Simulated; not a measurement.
# How long does CCSD(T) take for SnSiNCl?

SnSiNCl (SMILES Cl[Si][N][Sn]) has 4 atoms, and is taken here as neutral and with spin multiplicity 3, which need not be its ground state. A run at the CCSD(T)/def2-TZVPP level (165 basis functions) needed 5.7 min, on 1 thread of an Intel Xeon 6975P-C (Granite Rapids).

Neighbour distances: Sn–N 2.02 Å, Si–Cl 2.10 Å, Si–N 1.61 Å. Single point, computed with an electronic-structure code. Settings: def2-TZVPP (165 functions); unrestricted; core potential. CCSD(T) (15 frozen orbitals) took 5.7 min on 1 thread of an Intel Xeon 6975P-C (Granite Rapids). Result: energy −1017.09508 hartree, correlation energy −0.81249 hartree.

⟨S²⟩ of the unrestricted determinant reaches 2.30, against 2.00 for a pure spin state.

Another geometry was used too. Neighbour distances: Sn–N 1.85 Å, Si–Cl 2.08 Å, Si–N 1.69 Å. Single point, run with an electronic-structure code. Settings: def2-SVP (76 functions); unrestricted; no search from other starts; core potential. r²SCAN-D4 took 2.7 s on 1 thread of an Intel Xeon 6975P-C (Granite Rapids). Result: energy −1018.43115 hartree.

The CCSD(T)/def2-TZVPP run was launched with `dft run input.yaml --threads 1 --pin off --max-ram 2610MiB --events-out events.jsonl --progress --plain --runs-dir runs`.

Times are wall-clock times, each measured once on a host shared with other jobs, which makes it rough. The program was a development build of December 2026, and later builds may differ in speed. Unless noted, its times include a search for a lower state from other starts. Results belong to these settings; their convergence is not shown here.
